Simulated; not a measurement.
# CBClGa at 2 levels of theory: results, times and hardware

CBClGa (SMILES ClB=[C][Ga]) has 4 atoms, and is taken here as neutral and with spin multiplicity 2. A run at the r²SCAN-D4/def2-SVP level (78 basis functions) needed 4.8 s, on 1 thread of an Intel Xeon Platinum 8375C (Ice Lake). Every run below took under a minute.

Neighbour distances: Ga–C 2.03 Å, B–Cl 1.67 Å, B–C 1.38 Å. Single points, run with an electronic-structure code. Settings: unrestricted. Each run used 1 thread of an Intel Xeon Platinum 8375C (Ice Lake).

| Method | Basis | Energy (hartree) | Wall time | Notes |
| --- | --- | --- | --- | --- |
| r²SCAN-D4 | def2-SVP (78 functions) | −2447.41478 | 4.8 s | no search from other starts |
| HF | STO-3G (37 functions) | −2417.25787 | 12 s |  |

No ratio is drawn from the two times, since the runs differ in settings. ⟨S²⟩ of the unrestricted determinant reaches 1.67, against 0.75 for a pure spin state.

The r²SCAN-D4/def2-SVP run was launched with `dft run input.yaml --threads 1 --pin off --max-ram 2610MiB --events-out events.jsonl --progress --plain --runs-dir runs`.

Times are wall-clock times, each measured once on a host shared with other jobs, which makes it rough. The times of the program are those of a development build of December 2026. Unless noted, its times include a search for a lower state from other starts. Results belong to these settings; their convergence is not shown here.
